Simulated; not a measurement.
# The cost of calculations on C2H3F2

C2H3F2 (SMILES C[C-](F)F) has 7 atoms, and is taken here with a charge of −1 and with spin multiplicity 1. A run at the CCSD(T)/def2-SVPD level (110 basis functions) needed 7.8 s, on 2 threads of an Arm Neoverse V2. Every run below took under ten seconds.

Neighbour distances: C–F 1.45 Å, C–C 1.52 Å, C–H 1.10 to 1.12 Å. Single points, run with an electronic-structure code. Each run used 2 threads of an Arm Neoverse V2.

| Method | Basis | Energy (hartree) | Correlation energy (hartree) | HOMO–LUMO gap (eV) | Wall time | Notes |
| --- | --- | --- | --- | --- | --- | --- |
| PBE0 | def2-TZVPD (181 functions) | −277.49602 | – | 3.74 | 2.4 s | also forces |
| MP2 | def2-TZVPPD (205 functions) | −277.26744 | −0.86195 | – | 2.3 s | 4 frozen orbitals |
| CCSD(T) | def2-SVPD (110 functions) | −276.82704 | −0.74364 | – | 7.8 s | 4 frozen orbitals |

No ratio to PBE0/def2-TZVPD is drawn for MP2/def2-TZVPPD or CCSD(T)/def2-SVPD, since the runs differ in settings. The highest filled level lies above zero in at least one run, where the extra charge is then held only by the finite basis.

Another geometry was used too. Neighbour distances: C–F 1.47 Å, C–C 1.55 Å, C–H 1.09 to 1.10 Å. Single point, computed with an electronic-structure code. Settings: def2-SVPD (110 functions); no search from other starts. r²SCAN-D4 took 1.1 s on 2 threads of an Arm Neoverse V2. Result: energy −277.32777 hartree.

The CCSD(T)/def2-SVPD run was launched with `dft run input.yaml --threads 2 --pin off --max-ram 4350MiB --events-out events.jsonl --progress --plain --runs-dir runs`.

Times are wall-clock times, each measured once on a shared host, where other jobs can slow it. The times of the program are those of a development build of December 2026. Unless noted, its times include a search for a lower state from other starts. Results belong to these settings; their convergence is not shown here.
